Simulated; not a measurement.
# The cost of calculations on Al2H3Cl

Al2H3Cl has 6 atoms, and is taken here as neutral and with spin multiplicity 1. A run at the CCSD(T)/def2-TZVPP level (168 basis functions) took 22 s, on 2 threads of an Intel Xeon Platinum 8259CL (Cascade Lake). Every run below took under a minute.

Neighbour distances: Al–Al 2.78 Å, Cl–H 1.28 Å, Al–H 1.61 Å. No bond of normal length joins Al2H2 and HCl, which come within 2.89 Å. Single points, computed with an electronic-structure code. Settings: def2-TZVPP (168 functions). Hardware for each run: 2 threads of an Intel Xeon Platinum 8259CL (Cascade Lake).
- PBE-D4: 2.3 s; energy −946.35762 hartree
- r²SCAN-D4: 3.3 s; energy −946.72326 hartree
- B3LYP-D4: 2.7 s; energy −946.89394 hartree
- PBE0-D4: 2.9 s; energy −946.43932 hartree, HOMO–LUMO gap 2.42 eV
- ωB97M-V: 7.5 s; energy −946.75284 hartree
- CCSD(T) (15 frozen orbitals): 22 s; energy −945.45470 hartree, correlation energy −0.41178 hartree

With matching settings and hardware, r²SCAN-D4 took about 1.5 times as long as PBE-D4, ωB97M-V about 3.3 times and CCSD(T) about 9.5 times.

The CCSD(T) run was launched with `dft run in.yaml --threads 2 --pin off --events-out ev --progress --plain --max-ram 4352MiB`.

Times are wall-clock times, each measured once on a host shared with other jobs, which makes it rough. The program was a development build of December 2026, and later builds may differ in speed. Unless noted, its times include a search for a lower state from other starts. The results hold for the settings shown, and need not be converged.
